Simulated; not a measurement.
# What PBE and PBE0 cost for In4N4H16

In4N4H16 has 24 atoms, and is taken here with a charge of +1 and with spin multiplicity 2. A run at the PBE0-D4/def2-TZVP level (420 basis functions) needed 5.0 s, on one NVIDIA H100 GPU and 2 threads of an AMD EPYC 7R13 (Zen 3). Every run below took under a minute.

Neighbour distances: In–N 2.23 to 2.24 Å, In–H 1.73 Å, N–H 1.02 to 1.03 Å. Single points, computed with an electronic-structure code. Settings: unrestricted; no search from other starts; core potential. Each one ran with one NVIDIA H100 GPU and 2 threads of an AMD EPYC 7R13 (Zen 3).

| Method | Basis | Energy (hartree) | Wall time | Notes |
| --- | --- | --- | --- | --- |
| PBE-D4 | def2-TZVP (420 functions) | −988.76538 | 5.5 s | density fitting; started from an earlier run |
| B3LYP-D3(BJ) | def2-mTZVP (268 functions) | −989.30352 | 5.5 s |  |
| PBE0-D4 | def2-TZVP (420 functions) | −988.76303 | 5.0 s | density fitting |
| ωB97X-V | def2-TZVP (420 functions) | −988.84133 | 16 s | density fitting; started from an earlier run |

No ratio to PBE-D4/def2-TZVP is drawn for B3LYP-D3(BJ)/def2-mTZVP, PBE0-D4/def2-TZVP or ωB97X-V/def2-TZVP, because of different settings or a start from an earlier run.

The starting geometry is the same as above. Geometry optimisation, run with an electronic-structure code. Settings: def2-SVP (240 functions); unrestricted; no search from other starts; core potential. r²SCAN-D4 took 11 s on one NVIDIA H100 GPU and 2 threads of an AMD EPYC 7R13 (Zen 3). Result: energy −988.89573 hartree.

The PBE0-D4/def2-TZVP run was launched with `dft run in.yaml --threads 2 --pin off --events-out ev --progress --plain --max-ram 22528MiB --backend cuda --devices 0, --max-vram 18GiB`.

Each time is the wall time of a single run on a host shared with other jobs, which makes it rough. Other jobs may have used the GPU too. The program was a development build of December 2026, and later builds may differ in speed. Results belong to these settings; their convergence is not shown here.
